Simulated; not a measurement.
# Timings for CH4AlBSi: PBE, CCSD(T) and more

CH4AlBSi has 8 atoms, and is taken here as neutral and with spin multiplicity 1. A run at the CCSD(T)/def2-TZVPP level (202 basis functions) needed 52 s, on 2 threads of an Arm Neoverse V1.

Neighbour distances include: Al–Si 2.52 Å, Si–C 1.85 Å, B–Si 1.94 Å, Al–C 2.17 Å. No bond of normal length joins CH2AlBSi and H2, which come within 2.93 Å. Single points, run with an electronic-structure code. Settings: def2-TZVPP (202 functions). Each one ran with 2 threads of an Arm Neoverse V1.
- PBE-D4: 2.8 s; energy −596.84176 hartree
- r²SCAN-D4: 6.0 s; energy −597.11406 hartree
- B3LYP-D4: 3.3 s; energy −597.27406 hartree
- PBE0-D4: 3.9 s; energy −596.89489 hartree, HOMO–LUMO gap 4.00 eV
- ωB97M-V: 14 s; energy −597.14332 hartree
- CCSD(T) (12 frozen orbitals): 52 s; energy −596.16809 hartree, correlation energy −0.52686 hartree

On like hardware and at like settings, r²SCAN-D4 took about 2.2 times as long as PBE-D4, ωB97M-V about 5.1 times and CCSD(T) about 19 times.

The CCSD(T) run was launched with `dft run in.yaml --threads 2 --pin off --events-out ev --progress --plain --max-ram 4352MiB`.

Times are wall-clock times, each measured once on a shared host, where other jobs can slow it. The times of the program are those of a development build of December 2026. Unless noted, its times include a search for a lower state from other starts. Results belong to these settings; their convergence is not shown here.
